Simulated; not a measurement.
# How long does CCSD(T) take for CAlFO2?

CAlFO2 (SMILES [F][Al-]12[O][C+]1[O]2) has 5 atoms, and is taken here as neutral and with spin multiplicity 1. A run at the CCSD(T)/def2-TZVP level (161 basis functions) took 91 s, on 1 thread of an Arm Neoverse V1. Every run below took under five minutes.

Neighbour distances: Al–F 1.64 Å, Al–O 1.80 Å, Al–C 2.20 Å, C–O 1.33 Å. Single points, computed with an electronic-structure code. Each one ran with 1 thread of an Arm Neoverse V1.
- PBE0 (def2-TZVPD, 200 functions; also forces): 9.9 s; energy −530.62504 hartree, HOMO–LUMO gap 4.92 eV, dipole 2.81 D
- CCSD(T) (def2-TZVP, 161 functions; 9 frozen orbitals): 91 s; energy −530.12067 hartree, correlation energy −0.95879 hartree

No ratio is drawn from the two times, since the runs differ in settings.

Another geometry was used too. Neighbour distances: Al–F 1.65 Å, Al–O 1.82 to 1.83 Å, Al–C 2.16 Å, C–O 1.27 Å. Single point, computed with an electronic-structure code. Settings: def2-SVP (74 functions); no search from other starts. r²SCAN-D4 took 2.0 s on 1 thread of an Arm Neoverse V1. Result: energy −530.42934 hartree.

The CCSD(T)/def2-TZVP run was launched with `dft run input.yaml --threads 1 --pin off --max-ram 2610MiB --events-out events.jsonl --progress --plain --runs-dir runs`.

Times are wall-clock times, each measured once on a host shared with other jobs, which makes it rough. The program was a development build of December 2026, and later builds may differ in speed. Unless noted, its times include a search for a lower state from other starts. The results hold for the settings shown, and need not be converged.
